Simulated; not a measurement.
# C2H6CdFN: results and run times by method

C2H6CdFN (SMILES C[N](C)[Cd][F]) has 11 atoms, and is taken here as neutral and with spin multiplicity 1. A run at the CCSD(T)/def2-TZVPP level (264 basis functions) needed 5.0 min, on 4 threads of an Intel Xeon Platinum 8488C (Sapphire Rapids). Every run below took under ten minutes.

Neighbour distances: Cd–F 1.94 Å, Cd–N 2.00 Å, C–N 1.44 Å, C–H 1.09 to 1.10 Å. Single points, run with an electronic-structure code. Settings: core potential. Each one ran with 4 threads of an Intel Xeon Platinum 8488C (Sapphire Rapids).

| Method | Basis | Energy (hartree) | Correlation energy (hartree) | HOMO–LUMO gap (eV) | Dipole (D) | Wall time | Notes |
| --- | --- | --- | --- | --- | --- | --- | --- |
| LDA | def2-TZVPP (264 functions) | −400.14818 | – | 2.59 | – | 1.2 s |  |
| BLYP-D4 | def2-TZVPP (264 functions) | −402.18431 | – | 2.62 | – | 1.9 s |  |
| B97M-V | def2-TZVPP (264 functions) | −402.22425 | – | 3.02 | – | 6.5 s |  |
| r²SCAN-D4 | def2-TZVPP (264 functions) | −402.21333 | – | 3.12 | 2.87 | 4.0 s | also forces |
| HSE06-D4 | def2-TZVPP (264 functions) | −402.00164 | – | 4.01 | – | 3.2 s |  |
| PBE0-D4 | def2-TZVPP (264 functions) | −402.01490 | – | 4.78 | – | 3.4 s |  |
| r²SCAN0-D4 | def2-TZVPP (264 functions) | −402.14371 | – | 5.08 | – | 3.5 s |  |
| PBE-QIDH | def2-TZVPP (264 functions) | −401.93309 | – | – | – | 5.0 s | 4 frozen orbitals |
| MP2 | def2-QZVPP (496 functions) | −401.75887 | −1.68489 | – | – | 21 s | 4 frozen orbitals |
| RPA@PBE | def2-TZVPP (264 functions) | −402.24513 | −2.26177 | – | – | 6.0 s | 4 frozen orbitals |
| CCSD(T) | def2-TZVPP (264 functions) | −401.64145 | −1.58353 | – | – | 5.0 min | 4 frozen orbitals |

On like hardware and at like settings, PBE-QIDH/def2-TZVPP took about 4.0 times as long as LDA/def2-TZVPP, RPA@PBE/def2-TZVPP about 4.8 times and CCSD(T)/def2-TZVPP about 240 times. No ratio to LDA/def2-TZVPP is drawn for r²SCAN-D4/def2-TZVPP or MP2/def2-QZVPP, since the runs differ in settings.

The CCSD(T)/def2-TZVPP run was launched with `dft run in.yaml --threads 4 --pin off --events-out ev --progress --plain --max-ram 11315MiB`.

Each time is the wall time of a single run on a host shared with other jobs, which makes it rough. The times of the program are those of a development build of December 2026. Unless noted, its times include a search for a lower state from other starts. Results belong to these settings; their convergence is not shown here.
